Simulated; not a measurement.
# How long does PBE0 take for C9H21Ga?

C9H21Ga has 31 atoms, and is taken here as neutral and with spin multiplicity 3, which need not be its ground state. A run at the PBE0-D4/def2-TZVP level (453 basis functions) finished in 3.1 min, on 4 threads of an Arm Neoverse V2. Every run below took under five minutes.

Neighbour distances: Ga–C 1.98 to 1.99 Å, C–C 1.53 to 1.54 Å, C–H 1.10 to 1.11 Å. Single points, run with an electronic-structure code. Settings: def2-TZVP (453 functions); unrestricted; no search from other starts. Each run used 4 threads of an Arm Neoverse V2.

| Method | Energy (hartree) | Wall time | Notes |
| --- | --- | --- | --- |
| PBE-D4 | −2279.64628 | 20 s | started from an earlier run |
| r²SCAN-D4 | −2280.19637 | 1.7 min | started from an earlier run |
| PBE0-D4 | −2279.74279 | 3.1 min |  |

No ratio to PBE-D4 is drawn for r²SCAN-D4 or PBE0-D4, because of different settings or a start from an earlier run.

The PBE0-D4 run was launched with `dft run in.yaml --threads 4 --pin off --events-out ev --progress --plain --max-ram 6963MiB`.

Times are wall-clock times, each measured once on a host shared with other jobs, which makes it rough. The times of the program are those of a development build of December 2026. The results hold for the settings shown, and need not be converged.
